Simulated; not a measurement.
# Timings for ZrGe10: PBE, RPA@PBE and more

ZrGe10 has 11 atoms, and is taken here as neutral and with spin multiplicity 1. A run at the RPA@PBE/def2-TZVP level (520 basis functions) needed 11 s, on one NVIDIA H100 GPU and 2 threads of an AMD EPYC 7R13 (Zen 3), building on an earlier run. Every run below took under a minute.

Neighbour distances: Zr–Ge 2.73 to 3.38 Å, Ge–Ge 2.45 to 2.98 Å. Single points, computed with an electronic-structure code. Settings: no search from other starts; core potential. Each run used one NVIDIA H100 GPU and 2 threads of an AMD EPYC 7R13 (Zen 3).
- PBE-D4 (def2-TZVP, 520 functions; density fitting; started from an earlier run; also forces): 6.5 s; energy −20814.38300 hartree, HOMO–LUMO gap 1.23 eV, dipole 2.25 D
- r²SCAN-D4 (def2-TZVP, 520 functions; density fitting; started from an earlier run): 9.0 s; energy −20817.36090 hartree, HOMO–LUMO gap 1.36 eV
- HSE06-D4 (def2-mTZVP, 393 functions; also forces): 11 s; energy −20814.80163 hartree, dipole 2.58 D
- PBE0-D4 (def2-TZVP, 520 functions; density fitting; started from an earlier run): 9.0 s; energy −20814.82406 hartree, HOMO–LUMO gap 2.35 eV
- MP2 (def2-TZVP, 520 functions; 90 frozen orbitals; started from an earlier run): 13 s; energy −20803.26880 hartree, correlation energy −3.01087 hartree
- RPA@PBE (def2-TZVP, 520 functions; 90 frozen orbitals; started from an earlier run): 11 s; energy −20804.07655 hartree, correlation energy −4.05585 hartree

No ratio to PBE-D4/def2-TZVP is drawn for the higher levels, since the runs differ in settings.

The RPA@PBE/def2-TZVP run was launched with `dft run in.yaml --threads 2 --pin off --events-out ev --progress --plain --max-ram 32768MiB --backend cuda --devices 0, --max-vram 18GiB`.

Times are wall-clock times, each measured once on a shared host, where other jobs can slow it. Other jobs may have used the GPU too. The times of the program are those of a development build of December 2026. Results belong to these settings; their convergence is not shown here.
